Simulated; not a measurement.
# Timings for GaSiH2Cl3: MP2 and CCSD(T)

GaSiH2Cl3 (SMILES [Cl][GaH][SiH](Cl)Cl) has 7 atoms, and is taken here as neutral and with spin multiplicity 1. A run at the CCSD(T)/def2-SVP level (114 basis functions) needed 12 s, on 2 threads of an Arm Neoverse V2. Every run below took under a minute.

Neighbour distances include: Ga–Cl 2.18 Å, Ga–Si 2.43 Å, Si–Cl 2.08 Å, Ga–H 1.57 Å. Single points, run with an electronic-structure code. Hardware for each run: 2 threads of an Arm Neoverse V2.

| Method | Basis | Energy (hartree) | Correlation energy (hartree) | Wall time | Notes |
| --- | --- | --- | --- | --- | --- |
| MP2 | def2-TZVPP (244 functions) | −3592.96120 | −0.89862 | 8.4 s | 29 frozen orbitals |
| CCSD(T) | def2-SVP (114 functions) | −3591.98742 | −0.75346 | 12 s | 29 frozen orbitals |

No ratio is drawn from the two times, since the runs differ in settings.

The CCSD(T)/def2-SVP run was launched with `dft run input.yaml --threads 2 --pin off --max-ram 4350MiB --events-out events.jsonl --progress --plain --runs-dir runs`.

Each time is the wall time of a single run on a host shared with other jobs, which makes it rough. The times of the program are those of a development build of December 2026. Unless noted, its times include a search for a lower state from other starts. The results hold for the settings shown, and need not be converged.
